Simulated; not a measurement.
# Timings for CH6LiSi2: HF and r²SCAN

CH6LiSi2 has 10 atoms, and is taken here with a charge of +1 and with spin multiplicity 1. A run at the r²SCAN-D4/def2-SVP level (89 basis functions) needed 1.7 s, on 2 threads of an Arm Neoverse V1. Every run below took under ten seconds.

Neighbour distances include: Si–C 1.77 Å, Li–Si 2.75 Å, Li–C 2.10 Å, Si–H 1.45 to 1.58 Å. Single points, run with an electronic-structure code. Hardware for each run: 2 threads of an Arm Neoverse V1.

| Method | Basis | Energy (hartree) | Wall time | Notes |
| --- | --- | --- | --- | --- |
| r²SCAN-D4 | def2-SVP (89 functions) | −627.60862 | 1.7 s | no search from other starts |
| HF | STO-3G (34 functions) | −619.25191 | 0.12 s |  |

No cost ratio is given, since the runs differ in settings.

The r²SCAN-D4/def2-SVP run was launched with `dft run input.yaml --threads 2 --pin off --max-ram 4350MiB --events-out events.jsonl --progress --plain --runs-dir runs`.

Each time is the wall time of a single run on a host shared with other jobs, which makes it rough. The times of the program are those of a development build of December 2026. Unless noted, its times include a search for a lower state from other starts. The results hold for the settings shown, and need not be converged.
